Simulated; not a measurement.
# C2H4BN: results and run times by method

C2H4BN (SMILES BNC#C) has 8 atoms, and is taken here as neutral and with spin multiplicity 1. A geometry optimisation at the PBE0/STO-3G level (24 basis functions) finished in 3.6 s, on 1 thread of an Intel Xeon 6975P-C (Granite Rapids).

Neighbour distances at the start include: C–N 1.34 Å, B–N 1.39 Å, C–C 1.20 Å, N–H 1.01 Å. Geometry optimisations, computed with an electronic-structure code.

| Method | Basis | Energy (hartree) | Dipole (D) | Wall time | Hardware |
| --- | --- | --- | --- | --- | --- |
| LDA | def2-SVP (76 functions) | −156.57916 | 1.57 | 7.2 s | 1 thread, Arm Neoverse V1 |
| PBE0 | STO-3G (24 functions) | −155.99233 | 1.59 | 3.6 s | 1 thread, Intel Xeon 6975P-C (Granite Rapids) |

No ratio is drawn from the two times, since the runs differ in hardware and settings.

The PBE0/STO-3G run was launched with `dft run input.yaml --threads 1 --pin off --max-ram 2048MiB --backend cpu --events-out ev --progress --plain --runs-dir out`.

Each time is the wall time of a single run on a host shared with other jobs, which makes it rough. The program was a development build of December 2026, and later builds may differ in speed. Unless noted, its times include a search for a lower state from other starts. Results belong to these settings; their convergence is not shown here.
